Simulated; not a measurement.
# The cost of calculations on CHBS

CHBS has 4 atoms, and is taken here as neutral and with spin multiplicity 1. A run at the CCSD(T)/cc-pVDZ level (51 basis functions) finished in 12 s, on 1 thread of an AMD EPYC 7B13 (Zen 3).

Neighbour distances: C–S 1.77 Å, B–S 1.83 Å, B–C 1.41 Å, C–H 1.08 Å. Single points, run with an electronic-structure code. Settings: cc-pVDZ (51 functions). Hardware for each run: 1 thread of an AMD EPYC 7B13 (Zen 3).

| Method | Energy (hartree) | Correlation energy (hartree) | Dipole (D) | Wall time | Notes |
| --- | --- | --- | --- | --- | --- |
| PBE | −461.35952 | – | – | 5.5 s | unrestricted |
| revPBE | −461.53699 | – | – | 5.5 s | unrestricted |
| r²SCAN | −461.55890 | – | 0.86 | 9.5 s | unrestricted; also forces |
| HF | −460.55697 | – | – | 1.6 s | unrestricted |
| B3LYP | −461.63555 | – | – | 6.0 s | unrestricted |
| PBE0 | −461.40049 | – | 0.89 | 6.5 s | unrestricted; also forces |
| ωB97M-V | −461.56582 | – | 0.86 | 24 s | unrestricted; also forces |
| B2PLYP | −461.40547 | – | – | 9.0 s | 7 frozen orbitals; unrestricted |
| MP2 | −460.82051 | −0.34095 | – | 0.79 s | 7 frozen orbitals; no search from other starts; also forces |
| RPA@PBE | −461.04491 | −0.51158 | – | 8.0 s | 7 frozen orbitals; unrestricted |
| CCSD(T) | −460.89975 | −0.34278 | – | 12 s | 7 frozen orbitals; unrestricted; also forces |

No ratio to PBE is drawn for the higher levels, because of different settings or searches for a lower state. ⟨S²⟩ of the unrestricted determinant reaches 1.07, against 0.00 for a pure spin state.

The CCSD(T) run was launched with `dft run in.yaml --threads 1 --pin off --events-out ev --progress --plain --max-ram 2393MiB`.

Times are wall-clock times, each measured once on a shared host, where other jobs can slow it. The program was a development build of December 2026, and later builds may differ in speed. Unless noted, its times include a search for a lower state from other starts. Results belong to these settings; their convergence is not shown here.
